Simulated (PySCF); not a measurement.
# C6H7ClO at 2 levels of theory: results, times and hardware

C6H7ClO (SMILES C=CC(=CC)C(=O)Cl) has 15 atoms, and is taken here as neutral and with spin multiplicity 1. An NMR calculation at the PBE0/pcSseg-1 level (178 basis functions) needed 24 s in PySCF, on 1 thread of an Arm Neoverse V2. Every run below took under a minute.

Neighbour distances: C–Cl 1.79 Å, C–O 1.19 Å, C–C 1.33 to 1.48 Å, C–H 1.08 to 1.09 Å. NMR calculations, run with PySCF 2.14.0 (with in-house routines). Settings: density fitting. Hardware for each run: 1 thread of an Arm Neoverse V2.

| Method | Basis | Mean C shielding (ppm) | Mean H shielding (ppm) | HOMO–LUMO gap (eV) | Wall time | Notes |
| --- | --- | --- | --- | --- | --- | --- |
| HCTH407 | cc-pVDZ (151 functions) | 77.5 | 27.40 | 3.48 | 17 s | continuum solvent, acetone |
| PBE0 | pcSseg-1 (178 functions) | 60.3 | 27.39 | 5.49 | 24 s | also field gradients |

No cost ratio is given, since the runs differ in settings.

Each time is the wall time of a single run on a host shared with other jobs, which makes it rough. Results belong to these settings; their convergence is not shown here.
